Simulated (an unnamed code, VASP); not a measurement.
# How long does HSE06 take for Sn23O49?

The system is a supercell of composition Sn23O49. A run at the HSE06 level (72 atoms, 1×1×1 shifted k mesh) took 57 s in the unnamed code, on one NVIDIA GB200 GPU and 8 threads of an Arm Neoverse V2.

Cell: 72 atoms, edges of 9.538, 9.538 and 9.636 Å, angles of 90°, 12.18 Å³ per atom. Single point with forces, populations and analysis of states, run with the unnamed code. Settings: plane waves to 420 eV with PAW; a 1×1×1 shifted k mesh; spin-polarised; symmetry off. HSE06 took 57 s on one NVIDIA GB200 GPU and 8 threads of an Arm Neoverse V2. Result: gap 0.65 eV, largest force 1.398 eV/Å, net moment 2.00 μB.

The forces show that the atoms are well away from equilibrium.

Cell: 72 atoms, edges of 9.538, 9.538 and 9.636 Å, angles of 90°, 12.18 Å³ per atom. Its atoms' positions may differ from those above. Single point with forces and stress, run with VASP 6.6.1. Settings: plane waves to 520 eV with PAW (O, Sn_d); a 1×1×1 shifted k mesh; no spin polarisation; symmetry off; PBEsol on one NVIDIA H100 GPU and 1 MPI rank on an AMD EPYC 7R13 (Zen 3). Result: gap 0.17 eV, pressure 1.6 GPa, largest force 0.512 eV/Å.

The forces show that the atoms are well away from equilibrium.

The HSE06 run was launched with `dft run in.yaml --threads 8 --pin off --max-ram 118750MiB --runs-dir r --events-out ev --progress --plain --backend cuda --devices 0, --max-vram 170GiB`.

Times are wall-clock times, each measured once on a shared host, where other jobs can slow it. Other jobs may have used the GPU too. The unnamed code was a development build of December 2026, and later builds may differ in speed. With spin, its times can include a search for a lower state. Gaps lie between the cell's highest filled and lowest empty level on the k mesh. Results belong to these settings; their convergence is not shown here.
